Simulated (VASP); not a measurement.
# How long does r²SCAN take for Ni?

The system is a crystal of composition Ni. A relaxation of cell and atoms at the r²SCAN-D4 level (1 atom, 8×8×8 k mesh) finished in 48 s in VASP, with 1 MPI rank on an Intel Xeon 6975P-C (Granite Rapids). Every run below took under a minute.

Starting cell: 1 atom, space group Pm-3m, edges of 2.291 Å, angles of 90°, 12.02 Å³ per atom. Relaxations of cell and atoms, run with VASP 6.6.1. Further output: populations. Settings: plane waves to 600 eV with PAW (Ni); spin-polarised.

| Method | k mesh | Relaxed volume (Å³/atom) | Gap (eV) | Net moment (μB) | Wall time | Hardware |
| --- | --- | --- | --- | --- | --- | --- |
| RPBE | 10×10×10 | 13.11 | none | 0.68 | 26 s | 1 MPI rank, AMD EPYC (Zen 5) |
| r²SCAN-D4 | 8×8×8 | 12.14 | none | 0.79 | 48 s | 1 MPI rank, Intel Xeon 6975P-C (Granite Rapids) |

No cost ratio is given, since the runs differ in hardware and settings. The time of r²SCAN-D4 includes a first step with PBE, which took 4.4 s. A busy host probably lengthened the run of r²SCAN-D4.

Each step of the r²SCAN-D4 run was launched with `mpirun -np 1 vasp_std > vasp.out`.

Times are wall-clock times, each measured once on a shared host, where other jobs can slow it. The results hold for the settings shown, and need not be converged.
